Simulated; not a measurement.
# How long does r²SCAN take for CH2FSi?

CH2FSi has 5 atoms, and is taken here with a charge of −1 and with spin multiplicity 1. A run at the r²SCAN-D4/def2-SVPD level (83 basis functions) needed 2.0 s, on 1 thread of an Intel Xeon Platinum 8488C (Sapphire Rapids). Every run below took under ten seconds.

Neighbour distances: C–F 1.50 Å, C–H 1.14 Å. No bond of normal length joins CH2F and Si, which come within 2.66 Å. Single points, computed with an electronic-structure code. Each one ran with 1 thread of an Intel Xeon Platinum 8488C (Sapphire Rapids).

| Method | Basis | Energy (hartree) | Wall time | Notes |
| --- | --- | --- | --- | --- |
| r²SCAN-D4 | def2-SVPD (83 functions) | −428.14306 | 2.0 s | no search from other starts |
| HF | STO-3G (21 functions) | −421.71319 | 0.16 s |  |

No cost ratio is given, since the runs differ in settings.

The r²SCAN-D4/def2-SVPD run was launched with `dft run input.yaml --threads 1 --pin off --max-ram 2610MiB --events-out events.jsonl --progress --plain --runs-dir runs`.

Times are wall-clock times, each measured once on a host shared with other jobs, which makes it rough. The times of the program are those of a development build of December 2026. Unless noted, its times include a search for a lower state from other starts. Results belong to these settings; their convergence is not shown here.
